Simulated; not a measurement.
# The cost of calculations on C3H2O2S

C3H2O2S (SMILES S=c1occo1) has 8 atoms, and is taken here as neutral and with spin multiplicity 1. A run at the MP2/def2-QZVPP level (405 basis functions) needed 11 s, on 4 threads of an Intel Xeon 6975P-C (Granite Rapids). Every run below took under a minute.

Neighbour distances: C–S 1.61 Å, C–O 1.35 to 1.37 Å, C–C 1.32 Å, C–H 1.07 Å. Single points, run with an electronic-structure code. Each run used 4 threads of an Intel Xeon 6975P-C (Granite Rapids).

| Method | Basis | Energy (hartree) | Correlation energy (hartree) | Wall time | Notes |
| --- | --- | --- | --- | --- | --- |
| LDA | def2-TZVPP | −660.78203 | – | 0.65 s |  |
| PBE-D4 | def2-TZVPP | −663.79135 | – | 0.94 s |  |
| r²SCAN-D4 | def2-TZVPP | −664.08323 | – | 1.6 s |  |
| B3LYP-D4 | def2-TZVPP | −664.26873 | – | 1.3 s |  |
| PBE0-D4 | def2-SVP (98 functions) | −663.37483 | – | 0.46 s |  |
| ωB97M-V | def2-TZVPP | −664.14567 | – | 3.5 s |  |
| B2PLYP | def2-TZVPP | −663.92240 | – | 3.1 s | 10 frozen orbitals |
| MP2 | def2-QZVPP (405 functions) | −663.29033 | −1.17142 | 11 s | 10 frozen orbitals |
| CCSD(T) | def2-TZVPP | −663.25857 | −1.16238 | 30 s | 10 frozen orbitals |

With matching settings and hardware, ωB97M-V/def2-TZVPP took about 2.2 times as long as r²SCAN-D4/def2-TZVPP, B2PLYP/def2-TZVPP about 1.9 times and CCSD(T)/def2-TZVPP about 19 times. No ratio to r²SCAN-D4/def2-TZVPP is drawn for PBE0-D4/def2-SVP or MP2/def2-QZVPP, since the runs differ in settings.

The MP2/def2-QZVPP run was launched with `dft run input.yaml --threads 4 --pin off --max-ram 10240MiB --backend cpu --events-out ev --progress --plain --runs-dir out`.

Each time is the wall time of a single run on a host shared with other jobs, which makes it rough. The times of the program are those of a development build of December 2026. Unless noted, its times include a search for a lower state from other starts. The results hold for the settings shown, and need not be converged.
